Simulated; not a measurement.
# How long does r²SCAN take for CH3AlGe?

CH3AlGe has 6 atoms, and is taken here with a charge of −1 and with spin multiplicity 2. A run at the r²SCAN-D4/def2-SVPD level (106 basis functions) needed 3.6 s, on 2 threads of an Arm Neoverse V2. Every run below took under ten seconds.

Neighbour distances: Ge–C 1.87 Å, Al–C 1.93 Å, Al–H 1.75 Å, C–H 1.11 Å. No bond of normal length joins CH2AlGe and H, which come within 1.95 Å. Single points, computed with an electronic-structure code. Settings: unrestricted. Each run used 2 threads of an Arm Neoverse V2.

| Method | Basis | Energy (hartree) | Wall time | Notes |
| --- | --- | --- | --- | --- |
| r²SCAN-D4 | def2-SVPD (106 functions) | −2358.84936 | 3.6 s | no search from other starts |
| HF | STO-3G (35 functions) | −2329.53409 | 0.56 s |  |

No ratio is drawn from the two times, since the runs differ in settings. ⟨S²⟩ of the unrestricted determinant reaches 1.43, against 0.75 for a pure spin state.

The r²SCAN-D4/def2-SVPD run was launched with `dft run input.yaml --threads 2 --pin off --max-ram 4350MiB --events-out events.jsonl --progress --plain --runs-dir runs`.

Each time is the wall time of a single run on a shared host, where other jobs can slow it. The times of the program are those of a development build of December 2026. Unless noted, its times include a search for a lower state from other starts. Results belong to these settings; their convergence is not shown here.
